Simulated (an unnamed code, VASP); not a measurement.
# The cost of calculations on Rh

The system is a crystal of composition Rh. A run at the HSE06 level (1 atom, 10×10×10 k mesh) finished in 2.6 h in VASP, with 1 MPI rank on an AMD EPYC (Zen 5).

Cell: 1 atom, space group Im-3m, edges of 2.623 Å, angles of 109.5°, 13.89 Å³ per atom. Single points, run with VASP 6.6.1. Settings: plane waves to 520 eV with PAW (Rh_pv); no spin polarisation.
- PBE (17×17×17 mesh): 17 s with 1 MPI rank on an Intel Xeon 6975P-C (Granite Rapids); no gap, pressure 10.5 GPa
- r²SCAN (16×16×16 mesh; also fields on a grid): 34 s with 1 MPI rank on an Intel Xeon 6975P-C (Granite Rapids); no gap, pressure 5.3 GPa
- HSE06 (10×10×10 mesh): 2.6 h with 1 MPI rank on an AMD EPYC (Zen 5); no gap, pressure 0.7 GPa

No ratio to PBE is drawn for r²SCAN or HSE06, since the runs differ in hardware or settings. The times of r²SCAN and HSE06 include a first step with PBE, which took 7.9 s and 4.8 s.

Starting cell: 4 atoms, space group P6_3/mmc, edges of 2.689, 2.689 and 8.783 Å, angles of 90°, 90° and 120°, 13.75 Å³ per atom. Relaxations of cell and atoms, run with the unnamed code. Settings: a 13×13×4 k mesh; no spin polarisation.
- revPBE (plane waves to 420 eV with PAW (another set); also fields on a grid): relaxed volume 14.28 Å³/atom, no gap
- r²SCAN (plane waves to 500 eV with PAW (another set)): relaxed volume 13.76 Å³/atom, no gap

Each step of the HSE06 run was launched with `mpirun -np 1 vasp_std > vasp.out`.

Each time is the wall time of a single run on a shared host, where other jobs can slow it. Results belong to these settings; their convergence is not shown here.
